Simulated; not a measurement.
What PBE and PBE0 cost for Sn3Br6

Sn3Br6 has 9 atoms, and is taken here as neutral and with spin multiplicity 1. A run at the PBE0-D4/def2-SVP level (270 basis functions) took 23 s, on 4 threads of an Arm Neoverse V2, building on an earlier run. Every run below took under a minute.

Neighbour distances: Sn–Br 2.58 to 3.09 Å. Single points, computed with an electronic-structure code. Settings: def2-SVP (270 functions); no search from other starts; core potential; started from an earlier run. Each one ran with 4 threads of an Arm Neoverse V2.

Method     Energy (hartree)  HOMO–LUMO gap (eV)  Dipole (D)  Wall time  Notes
PBE-D4     −16084.08711      3.11                3.03        9.5 s      also forces
r²SCAN-D4  −16086.57878      3.48                –           20 s
PBE0-D4    −16084.63005      4.74                –           23 s

No ratio to PBE-D4 is drawn for r²SCAN-D4 or PBE0-D4, since the runs differ in settings.

The PBE0-D4 run was launched with:
    dft run in.yaml --threads 4 --pin off --events-out ev --progress --plain --max-ram 6963MiB

Times are wall-clock times, each measured once on a shared host, where other jobs can slow it. The program was a development build of December 2026, and later builds may differ in speed. Results belong to these settings; their convergence is not shown here.
